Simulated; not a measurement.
# Si2H4SO2F at 8 levels of theory: results, times and hardware

Si2H4SO2F (SMILES O[SiH]S[SiH](O)F) has 10 atoms, and is taken here as neutral and with spin multiplicity 2. A run at the CCSD(T)/def2-TZVPP level (275 basis functions) finished in 11 s, on one NVIDIA H100 GPU and 2 threads of an AMD EPYC 7R13 (Zen 3).

Neighbour distances include: Si–S 2.10 to 2.16 Å, Si–F 1.59 Å, Si–O 1.64 to 1.65 Å, Si–H 1.48 to 1.49 Å. Single points, computed with an electronic-structure code. Settings: unrestricted. Each one ran with one NVIDIA H100 GPU and 2 threads of an AMD EPYC 7R13 (Zen 3).

| Method | Basis | Energy (hartree) | Correlation energy (hartree) | Dipole (D) | Wall time | Notes |
| --- | --- | --- | --- | --- | --- | --- |
| PBE-D4 | def2-TZVPP (275 functions) | −1229.49604 | – | 2.54 | 2.2 s | also forces |
| r²SCAN-D4 | def2-TZVPP (275 functions) | −1230.02738 | – | 2.66 | 3.0 s | also forces |
| B3LYP-D4 | def2-TZVPP (275 functions) | −1230.28360 | – | 2.66 | 2.8 s | also forces |
| PBE0-D4 | def2-TZVPP (275 functions) | −1229.58209 | – | – | 2.4 s |  |
| ωB97M-V | def2-TZVPP (275 functions) | −1230.08232 | – | 2.72 | 3.9 s | also forces |
| B2PLYP | def2-TZVPP (275 functions) | −1229.69767 | – | – | 2.5 s | 18 frozen orbitals |
| MP2 | def2-QZVPP (501 functions) | −1228.50431 | −1.21896 | – | 3.2 s | 18 frozen orbitals |
| CCSD(T) | def2-TZVPP (275 functions) | −1228.44275 | −1.19944 | – | 11 s | 18 frozen orbitals |

No ratio to PBE-D4/def2-TZVPP is drawn for the higher levels, because of different settings or searches for a lower state.

The CCSD(T)/def2-TZVPP run was launched with `dft run in.yaml --threads 2 --pin off --events-out ev --progress --plain --max-ram 22528MiB --backend cuda --devices 0, --max-vram 18GiB`.

Each time is the wall time of a single run on a shared host, where other jobs can slow it. Other jobs may have used the GPU too. The times of the program are those of a development build of December 2026. Unless noted, its times include a search for a lower state from other starts. The results hold for the settings shown, and need not be converged.
